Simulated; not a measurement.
# What PBE and RPA@PBE cost for K10

K10 has 10 atoms, and is taken here as neutral and with spin multiplicity 1. A run at the RPA@PBE/def2-SVP level (240 basis functions) needed 24 s, on 4 threads of an Arm Neoverse V2, building on an earlier run.

Neighbour distances: K–K 4.42 to 4.72 Å. Single points, computed with an electronic-structure code. Settings: no search from other starts; started from an earlier run. Hardware for each run: 4 threads of an Arm Neoverse V2.
- PBE (def2-SVP, 240 functions): 13 s; energy −5996.31839 hartree, HOMO–LUMO gap 0.48 eV
- r²SCAN (def2-TZVP, 330 functions): 44 s; energy −5998.86258 hartree, HOMO–LUMO gap 0.53 eV
- PBE0 (def2-SVP, 240 functions): 18 s; energy −5996.79316 hartree, HOMO–LUMO gap 1.10 eV
- MP2 (def2-SVP, 240 functions; 50 frozen orbitals): 44 s; energy −5991.39027 hartree, correlation energy −0.61212 hartree
- RPA@PBE (def2-SVP, 240 functions; 50 frozen orbitals): 24 s; energy −5991.78262 hartree, correlation energy −1.02053 hartree

No ratio to PBE/def2-SVP is drawn for the higher levels, because of different settings or a start from an earlier run.

The RPA@PBE/def2-SVP run was launched with `dft run in.yaml --threads 4 --pin off --events-out ev --progress --plain --max-ram 4787MiB`.

Each time is the wall time of a single run on a shared host, where other jobs can slow it. The program was a development build of December 2026, and later builds may differ in speed. Results belong to these settings; their convergence is not shown here.
